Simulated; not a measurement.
# What LDA and CCSD(T) cost for C3H7FGe

C3H7FGe (SMILES CC(F)=[CH][GeH3]) has 12 atoms, and is taken here as neutral and with spin multiplicity 1. A run at the CCSD(T)/def2-TZVPP level (270 basis functions) took 6.5 min, on 4 threads of an Arm Neoverse V1. Every run below took under ten minutes.

Neighbour distances include: Ge–C 1.94 Å, C–F 1.35 Å, C–C 1.32 to 1.48 Å, Ge–H 1.54 Å. Single points, run with an electronic-structure code. Hardware for each run: 4 threads of an Arm Neoverse V1.

| Method | Basis | Energy (hartree) | Correlation energy (hartree) | HOMO–LUMO gap (eV) | Dipole (D) | Wall time | Notes |
| --- | --- | --- | --- | --- | --- | --- | --- |
| LDA | def2-TZVPP (270 functions) | −2290.52301 | – | 5.11 | – | 1.6 s |  |
| BLYP-D4 | def2-TZVPP (270 functions) | −2295.43915 | – | 5.14 | – | 2.5 s |  |
| B97M-V | def2-TZVPP (270 functions) | −2295.02243 | – | 5.67 | – | 12 s |  |
| r²SCAN-D4 | def2-TZVPP (270 functions) | −2295.31741 | – | 5.59 | 1.96 | 6.0 s | also forces |
| BHLYP-D4 | def2-TZVPP (270 functions) | −2295.31529 | – | 9.40 | – | 4.2 s |  |
| HSE06-D4 | def2-TZVPP (270 functions) | −2294.92939 | – | 6.52 | – | 4.4 s |  |
| PBE0-D4 | def2-TZVPP (270 functions) | −2294.94084 | – | 7.30 | – | 3.9 s |  |
| B2PLYP | def2-TZVPP (270 functions) | −2294.90398 | – | – | – | 7.5 s | 13 frozen orbitals |
| MP2 | def2-QZVPP (527 functions) | −2293.92433 | −1.32522 | – | – | 35 s | 13 frozen orbitals |
| RPA@PBE | def2-TZVPP (270 functions) | −2294.09593 | −1.62098 | – | – | 7.5 s | 13 frozen orbitals |
| CCSD(T) | def2-TZVPP (270 functions) | −2293.63050 | −1.08298 | – | – | 6.5 min | 13 frozen orbitals |

On like hardware and at like settings, B2PLYP/def2-TZVPP took about 4.8 times as long as LDA/def2-TZVPP, RPA@PBE/def2-TZVPP about 4.8 times and CCSD(T)/def2-TZVPP about 250 times. No ratio to LDA/def2-TZVPP is drawn for r²SCAN-D4/def2-TZVPP or MP2/def2-QZVPP, since the runs differ in settings.

Each time is the wall time of a single run on a shared host, where other jobs can slow it. The times of the program are those of a development build of December 2026. Unless noted, its times include a search for a lower state from other starts. Results belong to these settings; their convergence is not shown here.
